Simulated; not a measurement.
# The cost of calculations on CH3AlClGe

CH3AlClGe (SMILES [AlH+][CH2][Ge][Cl]) has 7 atoms, and is taken here with a charge of +1 and with spin multiplicity 1. A run at the r²SCAN-D4/def2-SVP level (97 basis functions) needed 2.9 s, on 1 thread of an Intel Xeon Platinum 8259CL (Cascade Lake). Every run below took under ten seconds.

Neighbour distances include: Ge–Cl 2.09 Å, Ge–C 2.26 Å, Al–C 1.93 Å, Al–H 1.55 Å. Single points, run with an electronic-structure code. Hardware for each run: 1 thread of an Intel Xeon Platinum 8259CL (Cascade Lake).
- r²SCAN-D4 (def2-SVP, 97 functions; no search from other starts): 2.9 s; energy −2818.67932 hartree, HOMO–LUMO gap 3.10 eV
- HF (STO-3G, 44 functions): 0.60 s; energy −2784.35024 hartree

No cost ratio is given, since the runs differ in settings.

The r²SCAN-D4/def2-SVP run was launched with `dft run input.yaml --threads 1 --pin off --max-ram 2610MiB --events-out events.jsonl --progress --plain --runs-dir runs`.

Each time is the wall time of a single run on a shared host, where other jobs can slow it. The program was a development build of December 2026, and later builds may differ in speed. Unless noted, its times include a search for a lower state from other starts. Results belong to these settings; their convergence is not shown here.
